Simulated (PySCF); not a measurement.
# C2H5Cl3Ti at 9 levels of theory: results, times and hardware

C2H5Cl3Ti has 11 atoms, and is taken here as neutral and with spin multiplicity 1. A run at the CCSD(T)/def2-SVP level (138 basis functions) took 5.6 min in PySCF, on 2 threads of an Arm Neoverse V1.

Neighbour distances: Ti–Cl 2.18 Å, Ti–C 2.02 Å, C–C 1.52 Å, C–H 1.09 to 1.10 Å. Single points, run with PySCF 2.14.0. Settings: density fitting. Hardware for each run: 2 threads of an Arm Neoverse V1.

| Method | Basis | Energy (hartree) | Correlation energy (hartree) | HOMO–LUMO gap (eV) | Dipole (D) | Wall time | Notes |
| --- | --- | --- | --- | --- | --- | --- | --- |
| PBE-D4 | def2-TZVPP (322 functions) | −2308.70216 | – | 2.79 | 1.89 | 59 s |  |
| SVWN5 | def2-TZVPP (322 functions) | −2302.37414 | – | 2.65 | 1.93 | 49 s |  |
| r²SCAN-D4 | def2-TZVPP (322 functions) | −2309.42373 | – | 3.20 | 2.05 | 2.2 min |  |
| B3LYP-D4 | def2-TZVPP (322 functions) | −2309.66122 | – | 4.78 | 2.08 | 61 s |  |
| PBE0-D4 | def2-TZVPP (322 functions) | −2308.82704 | – | 5.26 | 2.13 | 61 s |  |
| ωB97M-V | def2-TZVPP (322 functions) | −2309.39102 | – | 9.82 | 2.17 | 3.7 min |  |
| PBE-QIDH | def2-TZVPP (322 functions) | −2308.44237 | – | – | – | 64 s | 22 frozen orbitals |
| MP2 | def2-TZVPP (322 functions) | −2307.17421 | −1.35946 | – | – | 22 s | 22 frozen orbitals |
| CCSD(T) | def2-SVP (138 functions) | −2306.23068 | −1.10038 | – | – | 5.6 min | 22 frozen orbitals |

With matching settings and hardware, ωB97M-V/def2-TZVPP took about 3.7 times as long as PBE-D4/def2-TZVPP, PBE-QIDH/def2-TZVPP about 1.1 times and MP2/def2-TZVPP about 0.37 times. A ratio under one can come from fewer iterations or a quieter host. No ratio to PBE-D4/def2-TZVPP is drawn for CCSD(T)/def2-SVP, since the runs differ in settings.

The CCSD(T)/def2-SVP run was launched with `python input.py`.

Each time is the wall time of a single run on a host shared with other jobs, which makes it rough. Results belong to these settings; their convergence is not shown here.
